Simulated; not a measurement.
# Timings for CH7BGaN: HF and r²SCAN

CH7BGaN (SMILES B=[N+](C)[GaH3-]) has 11 atoms, and is taken here as neutral and with spin multiplicity 1. A run at the r²SCAN-D4/def2-SVP level (109 basis functions) took 1.0 s, on 2 threads of an Intel Xeon 6975P-C (Granite Rapids). Every run below took under ten seconds.

Neighbour distances include: Ga–N 2.25 Å, C–N 1.42 Å, B–N 1.26 Å, Ga–H 1.55 Å. Single points, computed with an electronic-structure code. Hardware for each run: 2 threads of an Intel Xeon 6975P-C (Granite Rapids).

| Method | Basis | Energy (hartree) | HOMO–LUMO gap (eV) | Wall time | Notes |
| --- | --- | --- | --- | --- | --- |
| r²SCAN-D4 | def2-SVP (109 functions) | −2046.32033 | 5.12 | 1.0 s | no search from other starts |
| HF | STO-3G (40 functions) | −2020.44364 | – | 0.18 s |  |

No cost ratio is given, since the runs differ in settings.

The r²SCAN-D4/def2-SVP run was launched with `dft run input.yaml --threads 2 --pin off --max-ram 4350MiB --events-out events.jsonl --progress --plain --runs-dir runs`.

Each time is the wall time of a single run on a shared host, where other jobs can slow it. The times of the program are those of a development build of December 2026. Unless noted, its times include a search for a lower state from other starts. The results hold for the settings shown, and need not be converged.
